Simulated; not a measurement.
How long does r²SCAN take for GaNHOF?

GaNHOF has 5 atoms, and is taken here as neutral and with spin multiplicity 1. A run at the r²SCAN-D4/def2-SVP level (79 basis functions) needed 4.2 s, on 1 thread of an AMD EPYC (Zen 3). Every run below took under ten seconds.

Neighbour distances: Ga–F 1.79 Å, Ga–N 2.32 Å, N–O 1.23 Å, N–H 1.06 Å. Single points, run with an electronic-structure code. Hardware for each run: 1 thread of an AMD EPYC (Zen 3).

Method     Basis                    Energy (hartree)  HOMO–LUMO gap (eV)  Wall time  Notes
r²SCAN-D4  def2-SVP (79 functions)  −2154.66983       1.63                4.2 s      no search from other starts
HF         STO-3G (34 functions)    −2126.90171       –                   3.3 s

No cost ratio is given, since the runs differ in settings. A busy host probably lengthened the run of HF/STO-3G.

The r²SCAN-D4/def2-SVP run was launched with:
    dft run input.yaml --threads 1 --pin off --max-ram 2610MiB --events-out events.jsonl --progress --plain --runs-dir runs

Times are wall-clock times, each measured once on a host shared with other jobs, which makes it rough. The program was a development build of December 2026, and later builds may differ in speed. Unless noted, its times include a search for a lower state from other starts. Results belong to these settings; their convergence is not shown here.
